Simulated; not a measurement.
# What HF and r²SCAN cost for VN2H5O2

VN2H5O2 has 10 atoms, and is taken here as neutral and with spin multiplicity 3, which need not be its ground state. A run at the r²SCAN-D4/def2-SVP level (112 basis functions) took 3.6 s, on 2 threads of an Intel Xeon 6975P-C (Granite Rapids). Every run below took under ten seconds.

Neighbour distances: V–O 1.62 Å, V–N 1.64 Å, O–H 0.95 to 0.96 Å, N–H 1.02 Å. No bond of normal length joins VN2H3O and H2O, which come within 2.79 Å. Single points, run with an electronic-structure code. Settings: unrestricted. Each one ran with 2 threads of an Intel Xeon 6975P-C (Granite Rapids).
- r²SCAN-D4 (def2-SVP, 112 functions; no search from other starts): 3.6 s; energy −1206.45174 hartree
- HF (STO-3G, 43 functions): 1.4 s; energy −1191.20701 hartree

No ratio is drawn from the two times, since the runs differ in settings. ⟨S²⟩ of the unrestricted determinant reaches 2.25, against 2.00 for a pure spin state.

The r²SCAN-D4/def2-SVP run was launched with `dft run input.yaml --threads 2 --pin off --max-ram 5220MiB --events-out events.jsonl --progress --plain --runs-dir runs`.

Times are wall-clock times, each measured once on a shared host, where other jobs can slow it. The times of the program are those of a development build of December 2026. Unless noted, its times include a search for a lower state from other starts. Results belong to these settings; their convergence is not shown here.
